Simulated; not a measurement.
# Timings for LuAuGa: PBE, r²SCAN and more

The system is a crystal of composition LuAuGa. A relaxation of cell and atoms at the r²SCAN level (6 atoms, 8×8×6 k mesh) took 66 s, on 8 threads of an Arm Neoverse V2. Every run below took under five minutes.

Starting cell: 6 atoms, space group C2/m, edges of 5.597, 5.597 and 6.938 Å, angles of 127.4°, 127.4° and 46.5°, 19.72 Å³ per atom. Relaxations of cell and atoms, computed with an electronic-structure code. Settings: an 8×8×6 k mesh; no spin polarisation. Each run used 8 threads of an Arm Neoverse V2.

| Method | Basis | Relaxed volume (Å³/atom) | Gap (eV) | Wall time | Notes |
| --- | --- | --- | --- | --- | --- |
| PBE | PAW, 420 eV | 20.16 | none | 58 s |  |
| PBEsol | PAW, 420 eV | 19.22 | none | 58 s |  |
| r²SCAN | PAW, 500 eV | 19.63 | none | 66 s | also fields on a grid |

No ratio to PBE is drawn for r²SCAN, since the runs differ in settings.

The r²SCAN run was launched with `dft run input.yaml --threads 8 --pin off --max-ram 14336MiB --backend cpu --events-out ev --progress --plain --runs-dir out`.

Times are wall-clock times, each measured once on a shared host, where other jobs can slow it. The program was a development build of December 2026, and later builds may differ in speed. Results belong to these settings; their convergence is not shown here.
